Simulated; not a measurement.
How long does CCSD(T) take for LiMgN2H2Br?

LiMgN2H2Br has 7 atoms, and is taken here as neutral and with spin multiplicity 1. A run at the CCSD(T)/def2-SVP level (97 basis functions) finished in 20 s, on 1 thread of an Arm Neoverse V1. Every run below took under a minute.

Neighbour distances include: Mg–Br 2.56 Å, Li–Br 2.40 Å, Mg–N 2.10 Å, Li–Mg 2.88 Å. Single points, run with an electronic-structure code. Each run used 1 thread of an Arm Neoverse V1.

Method   Basis                       Energy (hartree)  Correlation energy (hartree)  HOMO–LUMO gap (eV)  Dipole (D)  Wall time  Notes
PBE0     def2-TZVPD (201 functions)  −2892.03317       –                             3.84                5.16        16 s       also forces
MP2      def2-TZVPP (189 functions)  −2890.58961       −0.92194                      –                   –           8.7 s      12 frozen orbitals
CCSD(T)  def2-SVP (97 functions)     −2889.79627       −0.65006                      –                   –           20 s       12 frozen orbitals

No ratio to PBE0/def2-TZVPD is drawn for MP2/def2-TZVPP or CCSD(T)/def2-SVP, since the runs differ in settings.

Another geometry was used too. Neighbour distances include: Mg–Br 2.50 Å, Li–Br 2.35 Å, Mg–N 2.02 Å, Li–Mg 3.12 Å. Single point, computed with an electronic-structure code. Settings: def2-SVP (97 functions); no search from other starts. r²SCAN-D4 took 3.6 s on 1 thread of an Arm Neoverse V1. Result: energy −2891.96238 hartree.

The CCSD(T)/def2-SVP run was launched with:
    dft run input.yaml --threads 1 --pin off --max-ram 2610MiB --events-out events.jsonl --progress --plain --runs-dir runs

Times are wall-clock times, each measured once on a host shared with other jobs, which makes it rough. The times of the program are those of a development build of December 2026. Unless noted, its times include a search for a lower state from other starts. Results belong to these settings; their convergence is not shown here.
